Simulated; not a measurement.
What PBE and CCSD(T) cost for Al2B2H6

Al2B2H6 has 10 atoms, and is taken here as neutral and with spin multiplicity 1. A run at the CCSD(T)/def2-TZVPP level (230 basis functions) took 72 s, on 2 threads of an Arm Neoverse V1.

Neighbour distances include: Al–B 2.09 to 2.19 Å, B–B 1.56 Å, Al–H 1.59 Å, B–H 1.20 to 1.21 Å. No bond of normal length joins Al2B2H4 and H2, which come within 2.30 Å. Single points, computed with an electronic-structure code. Settings: def2-TZVPP (230 functions). Hardware for each run: 2 threads of an Arm Neoverse V1.

Method     Energy (hartree)  Correlation energy (hartree)  HOMO–LUMO gap (eV)  Wall time  Notes
PBE-D4     −537.69286        –                             –                   3.6 s
r²SCAN-D4  −537.95810        –                             –                   7.5 s
B3LYP-D4   −538.13470        –                             –                   4.2 s
PBE0-D4    −537.75133        –                             2.81                4.3 s
ωB97M-V    −537.97543        –                             –                   13 s
CCSD(T)    −537.03200        −0.44745                      –                   72 s       12 frozen orbitals

With matching settings and hardware, r²SCAN-D4 took about 2.1 times as long as PBE-D4, ωB97M-V about 3.7 times and CCSD(T) about 20 times.

The CCSD(T) run was launched with:
    dft run in.yaml --threads 2 --pin off --events-out ev --progress --plain --max-ram 4352MiB

Times are wall-clock times, each measured once on a host shared with other jobs, which makes it rough. The times of the program are those of a development build of December 2026. Unless noted, its times include a search for a lower state from other starts. Results belong to these settings; their convergence is not shown here.
